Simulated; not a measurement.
# What PBE and r²SCAN cost for Al6N

The system is a crystal of composition Al6N. A run at the r²SCAN level (14 atoms, 12×12×2 k mesh) needed 62 s, on 1 thread of an Intel Xeon at 2.7 GHz. Every run below took under five minutes.

Cell: 14 atoms, space group P3m1, edges of 2.984, 2.984 and 27.878 Å, angles of 90°, 90° and 120°, 15.36 Å³ per atom. Single points with forces and stress, run with an electronic-structure code. Settings: no spin polarisation. Hardware for each run: 1 thread of an Intel Xeon at 2.7 GHz.
- PBE (plane waves to 420 eV with PAW; 12×12×1 mesh): 11 s; no gap, pressure 0.0 GPa, largest force 0.029 eV/Å
- r²SCAN (plane waves to 500 eV with PAW; 12×12×2 mesh): 62 s; no gap, pressure −3.1 GPa, largest force 0.228 eV/Å

No cost ratio is given, since the runs differ in settings.

The r²SCAN run was launched with `dft run input.yaml --threads 1 --pin off --max-ram 2560MiB --backend cpu --events-out ev --progress --plain --runs-dir out`.

Each time is the wall time of a single run on a shared host, where other jobs can slow it. The program was a development build of December 2026, and later builds may differ in speed. Results belong to these settings; their convergence is not shown here.
